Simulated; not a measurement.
# CH6OSSi: results and run times by method

CH6OSSi has 10 atoms, and is taken here as neutral and with spin multiplicity 1. A run at the r²SCAN-D4/def2-SVP level (94 basis functions) took 1.0 s, on 2 threads of an Intel Xeon 6975P-C (Granite Rapids).

Neighbour distances include: Si–S 2.63 Å, C–S 1.82 Å, Si–O 1.51 Å, S–H 1.33 Å. Single points, computed with an electronic-structure code. Each run used 2 threads of an Intel Xeon 6975P-C (Granite Rapids).

| Method | Basis | Energy (hartree) | Wall time | Notes |
| --- | --- | --- | --- | --- |
| r²SCAN-D4 | def2-SVP (94 functions) | −804.19248 | 1.0 s | no search from other starts |
| HF | STO-3G (34 functions) | −793.41013 | 0.16 s |  |

No cost ratio is given, since the runs differ in settings.

The r²SCAN-D4/def2-SVP run was launched with `dft run input.yaml --threads 2 --pin off --max-ram 4350MiB --events-out events.jsonl --progress --plain --runs-dir runs`.

Times are wall-clock times, each measured once on a host shared with other jobs, which makes it rough. The times of the program are those of a development build of December 2026. Unless noted, its times include a search for a lower state from other starts. The results hold for the settings shown, and need not be converged.
